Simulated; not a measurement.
# How long does B3LYP take for C10H11N3S?

C10H11N3S has 25 atoms, and is taken here with a charge of −1 and with spin multiplicity 2. A run at the B3LYP-D4/def2-SVP level (255 basis functions) finished in 16 s, on 4 threads of an Arm Neoverse V2, building on an earlier run. Every run below took under a minute.

Neighbour distances: C–S 1.79 to 1.84 Å, C–N 1.19 to 1.32 Å, C–C 1.40 to 1.41 Å, C–H 1.10 to 1.11 Å. No bond of normal length joins C8H11S and C2N3, which come within 2.45 Å. Single points, computed with an electronic-structure code. Settings: def2-SVP (255 functions); unrestricted; no search from other starts. Each run used 4 threads of an Arm Neoverse V2.

| Method | Energy (hartree) | Wall time | Notes |
| --- | --- | --- | --- |
| PBE-D4 | −948.69164 | 12 s | started from an earlier run |
| B3LYP-D4 | −949.57063 | 16 s | started from an earlier run |
| PBE0-D4 | −948.74493 | 21 s |  |

No ratio to PBE-D4 is drawn for B3LYP-D4 or PBE0-D4, because of different settings or a start from an earlier run. The highest filled level lies above zero in at least one run, where the extra charge is then held only by the finite basis.

The B3LYP-D4 run was launched with `dft run in.yaml --threads 4 --pin off --events-out ev --progress --plain --max-ram 6963MiB`.

Each time is the wall time of a single run on a shared host, where other jobs can slow it. The times of the program are those of a development build of December 2026. Results belong to these settings; their convergence is not shown here.
